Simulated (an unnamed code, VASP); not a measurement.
# What r²SCAN cost for CP

The system is a periodic cell of composition CP. A run at the r²SCAN level (4 atoms, 16×16×16 k mesh) took 38 s in the unnamed code, on 1 thread of an Intel Xeon Platinum 8488C (Sapphire Rapids).

Starting cell: 4 atoms, edges of 5.270, 5.270 and 2.890 Å, angles of 90.6°, 90.6° and 42.2°, 13.47 Å³ per atom. Relaxation of cell and atoms, run with VASP 6.6.1. Settings: plane waves to 600 eV with PAW (C, P); a 6×6×6 k mesh; no spin polarisation; PBE. Result: relaxed volume 14.02 Å³/atom, no gap.

Another cell: 4 atoms, space group Immm, edges of 5.903 Å, angles of 142.8°, 151.7° and 47.4°, 14.69 Å³ per atom. Single point with forces and stress, run with the unnamed code. Settings: plane waves to 500 eV with PAW; a 16×16×16 k mesh; no spin polarisation. r²SCAN took 38 s on 1 thread of an Intel Xeon Platinum 8488C (Sapphire Rapids). Result: no gap, pressure −2.0 GPa, largest force 0.248 eV/Å.

The r²SCAN run was launched with `dft run input.yaml --threads 1 --pin off --max-ram 2560MiB --backend cpu --events-out ev --progress --plain --runs-dir out`.

Each time is the wall time of a single run on a shared host, where other jobs can slow it. The unnamed code was a development build of December 2026, and later builds may differ in speed. Results belong to these settings; their convergence is not shown here.
